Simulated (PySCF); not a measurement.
# C6H7FO2: results and run times by method

C6H7FO2 (SMILES O=C1CC(=O)C(CF)C1) has 16 atoms, and is taken here as neutral and with spin multiplicity 1. An NMR calculation at the PBE0/pcSseg-1 level (188 basis functions) finished in 27 s in PySCF, on 1 thread of an Arm Neoverse V1.

Neighbour distances: C–F 1.37 Å, C–O 1.20 Å, C–C 1.50 to 1.53 Å, C–H 1.09 to 1.10 Å. NMR calculations, run with PySCF 2.14.0 (with in-house routines). Settings: density fitting.
- revPBE (pcSseg-1, 188 functions; also field gradients and a triplet excitation): 37 s on 1 thread of an Arm Neoverse V2; mean C shielding 71.1 ppm, mean H shielding 28.20 ppm, HOMO–LUMO gap 3.32 eV
- PBE0 (pcSseg-1, 188 functions; also field gradients): 27 s on 1 thread of an Arm Neoverse V1; mean C shielding 74.7 ppm, mean H shielding 28.21 ppm, HOMO–LUMO gap 5.94 eV
- X3LYP (6-31G*, 140 functions): 15 s on 1 thread of an Arm Neoverse V2; mean C shielding 88.4 ppm, mean H shielding 29.12 ppm, HOMO–LUMO gap 5.63 eV

No ratio to revPBE/pcSseg-1 is drawn for PBE0/pcSseg-1 or X3LYP/6-31G*, since the runs differ in hardware or settings.

Each time is the wall time of a single run on a host shared with other jobs, which makes it rough. Results belong to these settings; their convergence is not shown here.
